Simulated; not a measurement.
What r²SCAN and CCSD(T) cost for C6H8Si

C6H8Si (SMILES C#CC([SiH3])=CC=C) has 15 atoms, and is taken here as neutral and with spin multiplicity 1. A run at the CCSD(T)/def2-SVP level (142 basis functions) needed 14 s, on 2 threads of an Intel Xeon 6975P-C (Granite Rapids). Every run below took under a minute.

Neighbour distances: Si–C 1.89 Å, C–C 1.22 to 1.44 Å, Si–H 1.49 Å, C–H 1.07 to 1.10 Å. Single points, computed with an electronic-structure code. Each one ran with 2 threads of an Intel Xeon 6975P-C (Granite Rapids).

Method   Basis                       Energy (hartree)  Correlation energy (hartree)  HOMO–LUMO gap (eV)  Dipole (D)  Wall time  Notes
PBE0     def2-SVPD (208 functions)   −522.16980        –                             4.75                1.01        5.4 s      also forces
MP2      def2-TZVPP (340 functions)  −521.85588        −1.06695                      –                   –           12 s       11 frozen orbitals
CCSD(T)  def2-SVP (142 functions)    −521.41538        −0.98398                      –                   –           14 s       11 frozen orbitals

No ratio to PBE0/def2-SVPD is drawn for MP2/def2-TZVPP or CCSD(T)/def2-SVP, since the runs differ in settings.

Another geometry was used too. Neighbour distances: Si–C 1.89 Å, C–C 1.20 to 1.44 Å, Si–H 1.46 Å, C–H 1.05 to 1.08 Å. Single point, computed with an electronic-structure code. Settings: def2-SVP (142 functions); no search from other starts. r²SCAN-D4 took 1.6 s on 2 threads of an Intel Xeon 6975P-C (Granite Rapids). Result: energy −522.39631 hartree, HOMO–LUMO gap 3.44 eV.

The CCSD(T)/def2-SVP run was launched with:
    dft run input.yaml --threads 2 --pin off --max-ram 5220MiB --events-out events.jsonl --progress --plain --runs-dir runs

Each time is the wall time of a single run on a shared host, where other jobs can slow it. The times of the program are those of a development build of December 2026. Unless noted, its times include a search for a lower state from other starts. The results hold for the settings shown, and need not be converged.
